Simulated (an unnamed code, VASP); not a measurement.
# How long does HSE06 take for Ga2AsP?

The system is a crystal of composition Ga2AsP. A run at the HSE06 level (4 atoms, 4×4×4 k mesh) took 29 s in the unnamed code, on 4 threads of an Arm Neoverse N1.

Cell: 4 atoms, space group R-3m, edges of 6.478 Å, angles of 32.9°, 17.83 Å³ per atom. Single points with forces and stress, run with the unnamed code. Settings: no spin polarisation.

| Method | Basis | k mesh | Gap (eV) | Pressure (GPa) | Largest force (eV/Å) | Wall time | Hardware | Notes |
| --- | --- | --- | --- | --- | --- | --- | --- | --- |
| PBE | PAW, 420 eV | 8×8×8 | none | 2.4 | 0.067 | 6.9 s | 2 threads, Arm Neoverse V1 | also bands on a path |
| r²SCAN | PAW, 500 eV | 8×8×8 | none | 0.0 | 0.001 | 13 s | 2 threads, Arm Neoverse V1 | also bands on a path |
| HSE06 | PAW, 420 eV | 4×4×4 | none | 0.2 | 0.271 | 29 s | 4 threads, Arm Neoverse N1 |  |

No ratio to PBE is drawn for r²SCAN or HSE06, since the runs differ in hardware or settings.

The cell is the same as above. Single points with forces and stress, run with VASP 6.6.1. Settings: no spin polarisation. Each run used 1 MPI rank on an Intel Xeon.

| Method | Basis | k mesh | Gap (eV) | Pressure (GPa) | Largest force (eV/Å) |
| --- | --- | --- | --- | --- | --- |
| PBE | PAW (As, Ga_d, P), 500 eV | 6×6×6 | none | 2.5 | 0.138 |
| r²SCAN | PAW (As, Ga_d, P), 550 eV | 6×6×6 | none | −0.1 | 0.067 |
| HSE06 | PAW (As, Ga_d, P), 400 eV | 4×4×4 | none | −0.2 | 0.262 |

Starting cell: 4 atoms, space group R-3m, edges of 6.552 Å, angles of 32.8°, 18.34 Å³ per atom. Relaxation of cell and atoms, run with the unnamed code. Settings: plane waves to 500 eV with PAW; an 8×8×8 k mesh; no spin polarisation. r²SCAN took 44 s on 2 threads of an Arm Neoverse V1. Result: relaxed volume 17.83 Å³/atom, no gap.

The HSE06 (unnamed code) run was launched with `dft run input.yaml --threads 4 --pin off --max-ram 3686MiB --backend cpu --events-out ev --progress --plain --runs-dir out`.

Each time is the wall time of a single run on a host shared with other jobs, which makes it rough. The unnamed code was a development build of December 2026, and later builds may differ in speed. The 4×4×4 mesh is coarse, and a denser one would cost more. The results hold for the settings shown, and need not be converged.
